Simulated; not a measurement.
# How long does MP2 take for FeSn19H28?

FeSn19H28 has 48 atoms, and is taken here as neutral and with spin multiplicity 1. A run at the MP2/def2-SVP level (665 basis functions) took 21 s, on one NVIDIA H100 GPU and 4 threads of an AMD EPYC 7R13 (Zen 3), building on an earlier run. Every run below took under a minute.

Neighbour distances: Sn–Sn 2.80 to 3.46 Å, Fe–Sn 2.32 to 3.06 Å, Sn–H 1.74 to 1.86 Å. Single points, computed with an electronic-structure code. Settings: no search from other starts; core potential; started from an earlier run. Each one ran with one NVIDIA H100 GPU and 4 threads of an AMD EPYC 7R13 (Zen 3).
- PBE-D4 (def2-TZVP, 1163 functions; density fitting): 9.5 s; energy −5352.45435 hartree, HOMO–LUMO gap 1.19 eV
- r²SCAN-D4 (def2-SVP, 665 functions; density fitting): 8.5 s; energy −5353.86001 hartree, HOMO–LUMO gap 1.33 eV
- PBE0-D4 (def2-TZVP, 1163 functions; density fitting): 15 s; energy −5352.57050 hartree, HOMO–LUMO gap 2.54 eV
- MP2 (def2-SVP, 665 functions; 81 frozen orbitals): 21 s; energy −5334.74063 hartree, correlation energy −2.74932 hartree

No ratio to PBE-D4/def2-TZVP is drawn for r²SCAN-D4/def2-SVP, PBE0-D4/def2-TZVP or MP2/def2-SVP, because of different settings or a start from an earlier run.

The MP2/def2-SVP run was launched with `dft run in.yaml --threads 4 --pin off --events-out ev --progress --plain --max-ram 46080MiB --backend cuda --devices 0, --max-vram 37GiB`.

Times are wall-clock times, each measured once on a shared host, where other jobs can slow it. Other jobs may have used the GPU too. The program was a development build of December 2026, and later builds may differ in speed. The results hold for the settings shown, and need not be converged.
